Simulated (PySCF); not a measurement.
# The cost of calculations on C7H16N2Si

C7H16N2Si (SMILES C=CCN([SiH3])N1CCCC1) has 26 atoms, and is taken here as neutral and with spin multiplicity 1. An NMR calculation at the PBE0/pcSseg-1 level (257 basis functions) needed 64 s in PySCF, on 1 thread of an Arm Neoverse V2. Every run below took under five minutes.

Neighbour distances include: Si–N 1.75 Å, N–N 1.39 Å, C–N 1.45 Å, C–C 1.33 to 1.54 Å. NMR calculations, run with PySCF 2.14.0 (with in-house routines). Settings: pcSseg-1 (257 functions); density fitting. Hardware for each run: 1 thread of an Arm Neoverse V2.

| Method | Mean C shielding (ppm) | Mean H shielding (ppm) | HOMO–LUMO gap (eV) | Wall time | Notes |
| --- | --- | --- | --- | --- | --- |
| PBE0 | 114.8 | 27.87 | 6.35 | 64 s | also field gradients and fields on a grid |
| ωB97X-D | 114.8 | 28.02 | 10.02 | 67 s |  |

No ratio is drawn from the two times, since the runs differ in settings.

Times are wall-clock times, each measured once on a host shared with other jobs, which makes it rough. Results belong to these settings; their convergence is not shown here.
